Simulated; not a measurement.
Ba2CeHfO6 at 3 levels of theory: results, times and hardware

The system is a crystal of composition Ba2CeHfO6. A relaxation of cell and atoms at the r²SCAN level (10 atoms, 4×4×4 k mesh) took 18 s, on 8 threads of an Arm Neoverse V1. Every run below took under a minute.

Starting cell: 10 atoms, space group Fm-3m, edges of 6.156 Å, angles of 60°, 16.50 Å³ per atom. Relaxations of cell and atoms, run with an electronic-structure code. Settings: a 4×4×4 k mesh; no spin polarisation.

Method    Basis        Relaxed volume (Å³/atom)  Gap (eV)  Wall time  Hardware                    Notes
PBE+U     PAW, 420 eV  16.37                     2.97      9.2 s      8 threads, Arm Neoverse V2  U = 5 eV on Ce
PBEsol+U  PAW, 420 eV  15.81                     3.20      8.7 s      8 threads, Arm Neoverse V2  U = 5 eV on Ce
r²SCAN    PAW, 500 eV  16.02                     2.68      18 s       8 threads, Arm Neoverse V1

No ratio to PBE+U is drawn for r²SCAN, since the runs differ in hardware and settings.

The r²SCAN run was launched with:
    dft run input.yaml --threads 8 --pin off --max-ram 16384MiB --backend cpu --events-out ev --progress --plain --runs-dir out

Times are wall-clock times, each measured once on a host shared with other jobs, which makes it rough. The times of the program are those of a development build of December 2026. Gaps are read on the k mesh, which can miss the band edges. The results hold for the settings shown, and need not be converged.
